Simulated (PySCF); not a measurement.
# How long does PBE0 take for C5H7NOSe?

C5H7NOSe (SMILES CNc1cc(O)c[se]1) has 15 atoms, and is taken here as neutral and with spin multiplicity 1. An NMR calculation at the PBE0/pcSseg-1 level (195 basis functions) needed 22 s in PySCF, on 1 thread of an Intel Xeon 6975P-C (Granite Rapids). Every run below took under a minute.

Neighbour distances include: C–Se 1.87 to 1.89 Å, C–O 1.36 Å, C–N 1.37 to 1.44 Å, C–C 1.36 to 1.43 Å. NMR calculation, run with PySCF 2.14.0 (with in-house routines). Settings: pcSseg-1 (195 functions); density fitting. BHandHLYP took 16 s on 1 thread of an AMD EPYC 9R45 (Zen 5). Result: mean C shielding 73.0 ppm, mean H shielding 28.04 ppm, HOMO–LUMO gap 7.22 eV.

Another geometry was used too. Neighbour distances include: C–Se 1.86 to 1.88 Å, C–O 1.36 Å, C–N 1.37 to 1.44 Å, C–C 1.36 to 1.42 Å. NMR calculation, run with PySCF 2.14.0 (with in-house routines). Settings: pcSseg-1 (195 functions); density fitting. PBE0 took 22 s on 1 thread of an Intel Xeon 6975P-C (Granite Rapids). Result: mean C shielding 75.3 ppm, mean H shielding 27.80 ppm, HOMO–LUMO gap 5.60 eV.

Each time is the wall time of a single run on a host shared with other jobs, which makes it rough. Results belong to these settings; their convergence is not shown here.
